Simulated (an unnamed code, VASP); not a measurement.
The cost of calculations on TiO2

The system is a periodic cell of composition TiO2. A run at the G₀W₀@PBEsol level (9 atoms, 4×4×2 k mesh) needed 26 s in the unnamed code, on one NVIDIA H100 GPU and 2 threads of an AMD EPYC 7R13 (Zen 3).

Cell: 9 atoms, edges of 2.968, 4.708 and 7.241 Å, angles of 88.1°, 78.2° and 90°, 11.00 Å³ per atom. Single points, computed with the unnamed code. Settings: no spin polarisation.

Method       Basis        k mesh  Gap (eV)  Pressure (GPa)  Largest force (eV/Å)  Wall time  Hardware                                            Notes
PBE          PAW, 420 eV  5×3×2   2.32      3.7             0.117                 2.1 s      4 threads, Arm Neoverse V1                          also forces and stress
r²SCAN       PAW, 500 eV  8×6×4   2.62      −1.2            0.144                 39 s       2 threads, AMD EPYC 7R13 (Zen 3)                    also forces, stress and bands on a path
HSE06        PAW, 420 eV  6×4×4   3.80      −3.8            0.480                 1.7 min    1 × NVIDIA H100 + 2 threads, AMD EPYC 7R13 (Zen 3)  also forces, stress and bands on a path
PBE0         PAW, 420 eV  6×4×4   4.55      −3.9            0.484                 87 s       1 × NVIDIA H100 + 2 threads, AMD EPYC 7R13 (Zen 3)  also forces, stress and bands on a path
G₀W₀@PBEsol  PAW, 420 eV  4×4×2   3.89      –               –                     26 s       1 × NVIDIA H100 + 2 threads, AMD EPYC 7R13 (Zen 3)  191 empty bands; screening to 90 eV; contour deformation

No ratio to PBE is drawn for the higher levels, since the runs differ in hardware and settings. The 3.89 eV of G₀W₀@PBEsol is a quasiparticle gap; its starting point has 2.29 eV.

The starting cell is the same as above. Relaxations of cell and atoms, computed with VASP 6.6.1. Settings: plane waves to 600 eV with PAW (O, Ti_sv); a 9×6×4 k mesh; no spin polarisation. Each run used 4 MPI ranks on an Intel Xeon 6975P-C (Granite Rapids).

Method         Relaxed volume (Å³/atom)  Gap (eV)
revPBE-D3(BJ)  10.92                     2.24
r²SCAN         11.00                     2.64

The cell relaxes to 11.00 Å³ per atom with r²SCAN, against 10.92 with revPBE-D3(BJ).

Each step of the r²SCAN (VASP) run was launched with:
    mpirun -np 4 vasp_std > vasp.out

Times are wall-clock times, each measured once on a shared host, where other jobs can slow it. Other jobs may have used the GPU too. The times of the unnamed code are those of a development build of December 2026. Gaps are read on the k mesh, which can miss the band edges. The results hold for the settings shown, and need not be converged.
